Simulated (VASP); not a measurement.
# Tl3GeS3 at 2 levels of theory: results, times and hardware

The system is a crystal of composition Tl3GeS3. A run at the r²SCAN level (7 atoms, 6×6×6 k mesh) needed 13 min in VASP, with 1 MPI rank on an AMD EPYC (Zen 5).

Cell: 7 atoms, space group R3m, edges of 5.992 Å, angles of 105.9°, 26.34 Å³ per atom. Single point with forces and stress, computed with VASP 6.6.1. Settings: plane waves to 550 eV with PAW (Ge_d, S, Tl_d); a 6×6×6 k mesh; no spin polarisation. r²SCAN took 13 min with 1 MPI rank on an AMD EPYC (Zen 5). Result: no gap, pressure 0.9 GPa, largest force 0.441 eV/Å.

The time of r²SCAN includes a first step with PBE, which took 3.1 min.

Another cell: 7 atoms, space group R3m, edges of 5.895 Å, angles of 106.2°, 24.86 Å³ per atom. Single point with forces, stress and fields on a grid, computed with VASP 6.6.1. Settings: plane waves to 500 eV with PAW (Ge_d, S, Tl_d); a 7×7×7 k mesh; no spin polarisation. PBE took 4.7 min with 1 MPI rank on an Intel Xeon. Result: no gap, pressure 6.8 GPa, largest force 0.809 eV/Å.

The forces show that the atoms are well away from equilibrium.

Each step of the r²SCAN run was launched with `mpirun -np 1 vasp_std > vasp.out`.

Times are wall-clock times, each measured once on a host shared with other jobs, which makes it rough. The results hold for the settings shown, and need not be converged.
